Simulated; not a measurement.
# The cost of calculations on C5H9GeN

C5H9GeN (SMILES N#CC1C[CH2][GeH2][CH2]1) has 16 atoms, and is taken here as neutral and with spin multiplicity 1. A run at the CCSD(T)/def2-SVP level (161 basis functions) took 65 s, on 4 threads of an Arm Neoverse V1. Every run below took under five minutes.

Neighbour distances include: Ge–C 1.97 to 1.98 Å, C–N 1.16 Å, C–C 1.46 to 1.55 Å, Ge–H 1.54 Å. Single points, run with an electronic-structure code. Each one ran with 4 threads of an Arm Neoverse V1.
- MP2 (def2-TZVPP, 360 functions; 15 frozen orbitals): 14 s; energy −2325.75834 hartree, correlation energy −1.28136 hartree
- CCSD(T) (def2-SVP, 161 functions; 15 frozen orbitals): 65 s; energy −2325.10061 hartree, correlation energy −1.16422 hartree

No cost ratio is given, since the runs differ in settings.

Another geometry was used too. Neighbour distances include: Ge–C 1.98 to 1.99 Å, C–N 1.14 Å, C–C 1.44 to 1.54 Å, Ge–H 1.50 to 1.51 Å. Single point, computed with an electronic-structure code. Settings: def2-SVP (161 functions); no search from other starts. r²SCAN-D4 took 2.7 s on 4 threads of an Arm Neoverse V1. Result: energy −2327.08354 hartree.

The CCSD(T)/def2-SVP run was launched with `dft run input.yaml --threads 4 --pin off --max-ram 7830MiB --events-out events.jsonl --progress --plain --runs-dir runs`.

Times are wall-clock times, each measured once on a shared host, where other jobs can slow it. The program was a development build of December 2026, and later builds may differ in speed. Unless noted, its times include a search for a lower state from other starts. The results hold for the settings shown, and need not be converged.
